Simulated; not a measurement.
How long does r²SCAN take for C3H9NaSi?

C3H9NaSi has 14 atoms, and is taken here as neutral and with spin multiplicity 1. A run at the r²SCAN-D4/def2-SVP level (120 basis functions) needed 6.3 s, on 2 threads of an Intel Xeon at 2.5 GHz (Skylake/Cascade Lake). Every run below took under ten seconds.

Neighbour distances include: Na–Si 2.81 Å, Si–C 1.92 Å, Na–C 2.82 Å, C–C 1.52 to 1.53 Å. Single points, run with an electronic-structure code. Hardware for each run: 2 threads of an Intel Xeon at 2.5 GHz (Skylake/Cascade Lake).

Method     Basis                     Energy (hartree)  Wall time  Notes
r²SCAN-D4  def2-SVP (120 functions)  −571.01249        6.3 s      no search from other starts
HF         STO-3G (42 functions)     −562.73728        0.66 s

No ratio is drawn from the two times, since the runs differ in settings.

The r²SCAN-D4/def2-SVP run was launched with:
    dft run input.yaml --threads 2 --pin off --max-ram 4350MiB --events-out events.jsonl --progress --plain --runs-dir runs

Times are wall-clock times, each measured once on a shared host, where other jobs can slow it. The times of the program are those of a development build of December 2026. Unless noted, its times include a search for a lower state from other starts. Results belong to these settings; their convergence is not shown here.
